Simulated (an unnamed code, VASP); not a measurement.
KSnP: PBEsol and r²SCAN

The system is a crystal of composition KSnP. A relaxation of cell and atoms at the r²SCAN+rVV10 level (6 atoms, 6×6×4 k mesh) took 70 s in the unnamed code, on 2 threads of an AMD EPYC 7R13 (Zen 3).

Starting cell: 6 atoms, space group P4/nmm, edges of 4.966, 4.966 and 7.249 Å, angles of 90°, 29.80 Å³ per atom. Relaxation of cell and atoms, computed with the unnamed code. Settings: plane waves to 500 eV with PAW; a 6×6×4 k mesh; no spin polarisation. r²SCAN+rVV10 took 70 s on 2 threads of an AMD EPYC 7R13 (Zen 3). Result: relaxed volume 29.68 Å³/atom, no gap.

The cell is the same as at the start above. Single point with forces, stress and fields on a grid, run with VASP 6.6.1. Settings: plane waves to 500 eV with PAW (K_sv, P, Sn_d); a 4×4×4 k mesh; no spin polarisation; PBEsol. Result: no gap, pressure 0.0 GPa, largest force 0.010 eV/Å.

The r²SCAN+rVV10 run was launched with:
    dft run input.yaml --threads 2 --pin off --max-ram 20275MiB --backend cpu --events-out ev --progress --plain --runs-dir out

Each time is the wall time of a single run on a shared host, where other jobs can slow it. The times of the unnamed code are those of a development build of December 2026. Results belong to these settings; their convergence is not shown here.
